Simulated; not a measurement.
# How long does CCSD(T) take for C5H6OSSe?

C5H6OSSe (SMILES COc1cc(S)c[se]1) has 14 atoms, and is taken here as neutral and with spin multiplicity 1. A run at the CCSD(T)/def2-SVP level (164 basis functions) finished in 41 s, on 2 threads of an Intel Xeon 6975P-C (Granite Rapids).

Neighbour distances include: C–Se 1.88 to 1.91 Å, C–S 1.78 Å, C–O 1.35 to 1.42 Å, C–C 1.38 to 1.44 Å. Single points, computed with an electronic-structure code. Hardware for each run: 2 threads of an Intel Xeon 6975P-C (Granite Rapids).
- MP2 (def2-TZVPP, 360 functions; 20 frozen orbitals): 18 s; energy −3066.61967 hartree, correlation energy −1.49486 hartree
- CCSD(T) (def2-SVP, 164 functions; 20 frozen orbitals): 41 s; energy −3065.69609 hartree, correlation energy −1.31342 hartree

No ratio is drawn from the two times, since the runs differ in settings.

Another geometry was used too. Neighbour distances include: C–Se 1.86 to 1.89 Å, C–S 1.77 Å, C–O 1.34 to 1.40 Å, C–C 1.36 to 1.42 Å. Single point, computed with an electronic-structure code. Settings: def2-SVP (164 functions); no search from other starts. r²SCAN-D4 took 2.4 s on 2 threads of an Intel Xeon 6975P-C (Granite Rapids). Result: energy −3068.27541 hartree, HOMO–LUMO gap 4.08 eV.

The CCSD(T)/def2-SVP run was launched with `dft run input.yaml --threads 2 --pin off --max-ram 5220MiB --events-out events.jsonl --progress --plain --runs-dir runs`.

Each time is the wall time of a single run on a shared host, where other jobs can slow it. The times of the program are those of a development build of December 2026. Unless noted, its times include a search for a lower state from other starts. Results belong to these settings; their convergence is not shown here.
